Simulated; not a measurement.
# The cost of calculations on Si3NH3

Si3NH3 has 7 atoms, and is taken here as neutral and with spin multiplicity 1. A run at the r²SCAN-D4/def2-SVP level (83 basis functions) needed 0.99 s, on 2 threads of an Intel Xeon Platinum 8488C (Sapphire Rapids). Every run below took under ten seconds.

Neighbour distances: Si–Si 2.37 to 2.74 Å, Si–N 1.69 Å, Si–H 1.48 to 1.53 Å. Single points, computed with an electronic-structure code. Each one ran with 2 threads of an Intel Xeon Platinum 8488C (Sapphire Rapids).

| Method | Basis | Energy (hartree) | HOMO–LUMO gap (eV) | Wall time | Notes |
| --- | --- | --- | --- | --- | --- |
| r²SCAN-D4 | def2-SVP (83 functions) | −924.49860 | 0.92 | 0.99 s | no search from other starts |
| HF | STO-3G (35 functions) | −912.12393 | – | 0.24 s |  |

No cost ratio is given, since the runs differ in settings.

The r²SCAN-D4/def2-SVP run was launched with `dft run input.yaml --threads 2 --pin off --max-ram 4350MiB --events-out events.jsonl --progress --plain --runs-dir runs`.

Times are wall-clock times, each measured once on a shared host, where other jobs can slow it. The times of the program are those of a development build of December 2026. Unless noted, its times include a search for a lower state from other starts. Results belong to these settings; their convergence is not shown here.
